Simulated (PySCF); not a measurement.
# CH10BNSi at 4 levels of theory: results, times and hardware

CH10BNSi (SMILES [NH3+][BH2-]C[SiH3]) has 14 atoms, and is taken here as neutral and with spin multiplicity 1. A run at the B3LYP/def2-SVP level (110 basis functions) needed 46 s in PySCF, on 1 thread of an Arm Neoverse V2.

Neighbour distances include: Si–C 1.89 Å, B–N 1.67 Å, B–C 1.62 Å, Si–H 1.47 Å. Single points with forces, computed with PySCF 2.14.0. Settings: def2-SVP (110 functions). Hardware for each run: 1 thread of an Arm Neoverse V2.

| Method | Energy (hartree) | HOMO–LUMO gap (eV) | Dipole (D) | Wall time |
| --- | --- | --- | --- | --- |
| TPSS | −413.10221 | 6.34 | 6.27 | 96 s |
| HF | −411.58270 | 14.43 | 6.28 | 9.0 s |
| B3LYP | −413.07353 | 7.55 | 6.24 | 46 s |
| PBE0 | −412.76540 | 8.21 | 6.29 | 46 s |

On like hardware and at like settings, PBE0 took about 0.48 times as long as TPSS. A ratio under one can come from fewer iterations or a quieter host.

The B3LYP run was launched with `OMP_NUM_THREADS=1 python run.py`.

Each time is the wall time of a single run on a shared host, where other jobs can slow it. Results belong to these settings; their convergence is not shown here.
